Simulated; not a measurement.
Timings for Si4H2O9: PBE, MP2 and more

Si4H2O9 has 15 atoms, and is taken here as neutral and with spin multiplicity 1. A run at the MP2/def2-SVP level (208 basis functions) needed 11 s, on 6 threads of an Intel Xeon at 2.5 GHz, building on an earlier run. Every run below took under a minute.

Neighbour distances: Si–O 1.53 to 1.97 Å, O–O 1.48 Å, Si–H 1.48 Å, O–H 1.01 Å. Single points, computed with an electronic-structure code. Settings: no search from other starts. Hardware for each run: 6 threads of an Intel Xeon at 2.5 GHz.

Method     Basis                      Energy (hartree)  Correlation energy (hartree)  HOMO–LUMO gap (eV)  Dipole (D)  Wall time  Notes
PBE-D4     def2-TZVP (439 functions)  −1835.66519       –                             3.11                2.42        18 s       started from an earlier run; also forces
r²SCAN-D4  def2-TZVP (439 functions)  −1836.51272       –                             3.74                –           24 s       started from an earlier run
HF         STO-3G (83 functions)      −1808.17594       –                             13.41               –           2.2 s
BHLYP-D4   def2-TZVP (439 functions)  −1836.60702       –                             8.26                –           37 s       started from an earlier run
PBE0-D4    def2-TZVP (439 functions)  −1835.72046       –                             5.73                –           45 s       started from an earlier run
MP2        def2-SVP (208 functions)   −1832.03497       −2.00899                      –                   –           11 s       29 frozen orbitals; started from an earlier run

No ratio to PBE-D4/def2-TZVP is drawn for the higher levels, since the runs differ in settings.

The MP2/def2-SVP run was launched with:
    dft run in.yaml --threads 6 --pin off --events-out ev --progress --plain --max-ram 7833MiB

Times are wall-clock times, each measured once on a shared host, where other jobs can slow it. The times of the program are those of a development build of December 2026. The results hold for the settings shown, and need not be converged.
